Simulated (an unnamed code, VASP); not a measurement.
# In3Ga5N8: results and run times by method

The system is an interface cell of composition In3Ga5N8. A run at the HSE06 level (16 atoms, 4×4×1 k mesh) finished in 39 s in the unnamed code, on one NVIDIA H100 GPU and 4 threads of an AMD EPYC 7R13 (Zen 3).

Cell: 16 atoms, edges of 3.526, 3.526 and 17.194 Å, angles of 90°. Single point with forces, populations, fields on a grid and analysis of states, computed with the unnamed code. Settings: plane waves to 420 eV with PAW; a 4×4×1 k mesh; no spin polarisation. HSE06 took 39 s on one NVIDIA H100 GPU and 4 threads of an AMD EPYC 7R13 (Zen 3). Result: gap 1.19 eV, largest force 0.086 eV/Å.

The cell is the same as above. Single point with forces and stress, computed with VASP 6.6.1. Settings: plane waves to 520 eV with PAW (Ga_d, In_d, N); a 6×6×1 k mesh; no spin polarisation. PBEsol result: gap 0.19 eV, largest force 0.021 eV/Å.

The HSE06 run was launched with `dft run in.yaml --threads 4 --pin off --max-ram 61750MiB --runs-dir r --events-out ev --progress --plain --backend cuda --devices 0, --max-vram 37GiB`.

Each time is the wall time of a single run on a shared host, where other jobs can slow it. Other jobs may have used the GPU too. The unnamed code was a development build of December 2026, and later builds may differ in speed. Gaps lie between the cell's highest filled and lowest empty level on the k mesh. Results belong to these settings; their convergence is not shown here.
